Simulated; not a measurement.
# C2H3Sn at 3 levels of theory: results, times and hardware

C2H3Sn (SMILES C[C]#[Sn]) has 6 atoms, and is taken here as neutral and with spin multiplicity 2. A run at the CCSD(T)/def2-SVP level (69 basis functions) finished in 22 s, on 1 thread of an Arm Neoverse V1.

Neighbour distances: Sn–C 1.99 Å, C–C 1.46 Å, C–H 1.11 Å. Single points, run with an electronic-structure code. Settings: unrestricted; core potential. Each one ran with 1 thread of an Arm Neoverse V1.
- MP2 (def2-TZVPP, 154 functions; 6 frozen orbitals): 62 s; energy −291.35322 hartree, correlation energy −0.57842 hartree
- CCSD(T) (def2-SVP, 69 functions; 6 frozen orbitals): 22 s; energy −291.06093 hartree, correlation energy −0.37963 hartree

No ratio is drawn from the two times, since the runs differ in settings. ⟨S²⟩ of the unrestricted determinant reaches 1.45, against 0.75 for a pure spin state. The T1 diagnostic reaches 0.056, so coupled cluster is less dependable here than usual.

Another geometry was used too. Neighbour distances: Sn–C 1.97 Å, C–C 1.46 Å, C–H 1.09 Å. Single point, run with an electronic-structure code. Settings: def2-SVP (69 functions); unrestricted; no search from other starts; core potential. r²SCAN-D4 took 13 s on 1 thread of an Arm Neoverse V1. Result: energy −292.17385 hartree.

The CCSD(T)/def2-SVP run was launched with `dft run input.yaml --threads 1 --pin off --max-ram 2610MiB --events-out events.jsonl --progress --plain --runs-dir runs`.

Times are wall-clock times, each measured once on a shared host, where other jobs can slow it. The times of the program are those of a development build of December 2026. Unless noted, its times include a search for a lower state from other starts. The results hold for the settings shown, and need not be converged.
